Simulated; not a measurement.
# What HF and r²SCAN cost for CH4GeS

CH4GeS has 7 atoms, and is taken here as neutral and with spin multiplicity 1. A run at the r²SCAN-D4/def2-SVP level (84 basis functions) took 1.2 s, on 1 thread of an Intel Xeon Platinum 8488C (Sapphire Rapids). Every run below took under ten seconds.

Neighbour distances: Ge–S 2.78 Å, Ge–C 1.82 Å, S–H 1.32 to 1.33 Å, C–H 1.08 Å. Single points, run with an electronic-structure code. Hardware for each run: 1 thread of an Intel Xeon Platinum 8488C (Sapphire Rapids).
- r²SCAN-D4 (def2-SVP, 84 functions; no search from other starts): 1.2 s; energy −2515.16694 hartree
- HF (STO-3G, 36 functions): 0.22 s; energy −2484.52213 hartree

No ratio is drawn from the two times, since the runs differ in settings.

The r²SCAN-D4/def2-SVP run was launched with `dft run input.yaml --threads 1 --pin off --max-ram 2610MiB --events-out events.jsonl --progress --plain --runs-dir runs`.

Each time is the wall time of a single run on a shared host, where other jobs can slow it. The program was a development build of December 2026, and later builds may differ in speed. Unless noted, its times include a search for a lower state from other starts. Results belong to these settings; their convergence is not shown here.
